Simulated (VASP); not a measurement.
# What PBEsol and HSE06 cost for Be6SeS5

The system is an interface cell of composition Be6SeS5. A run at the HSE06 level (12 atoms, 4×4×1 k mesh) finished in 6.2 min in VASP, with 1 MPI rank on an AMD EPYC (Zen 5). Every run below took under ten minutes.

Cell: 12 atoms, edges of 3.421, 3.421 and 16.997 Å, angles of 90°, 90° and 120°. Single points with forces and stress, run with VASP 6.6.1. Settings: no spin polarisation. Each run used 1 MPI rank on an AMD EPYC (Zen 5).
- PBEsol (plane waves to 520 eV with PAW (Be, S, Se); 6×6×2 mesh; also fields on a grid): 76 s; gap 2.11 eV, largest force 0.016 eV/Å
- r²SCAN (plane waves to 580 eV with PAW (Be, S, Se); 4×4×1 mesh): 2.7 min; gap 2.69 eV, largest force 0.063 eV/Å
- HSE06 (plane waves to 520 eV with PAW (Be, S, Se); 4×4×1 mesh; PRECFOCK = Fast; also fields on a grid): 6.2 min; gap 3.14 eV, largest force 0.070 eV/Å

No ratio to PBEsol is drawn for r²SCAN or HSE06, since the runs differ in settings. The times of r²SCAN and HSE06 include a first step with PBE, which took 33 s and 25 s.

Each step of the HSE06 run was launched with `mpirun -np 1 vasp_std > vasp.out`.

Times are wall-clock times, each measured once on a shared host, where other jobs can slow it. Gaps lie between the cell's highest filled and lowest empty level on the k mesh. The results hold for the settings shown, and need not be converged.
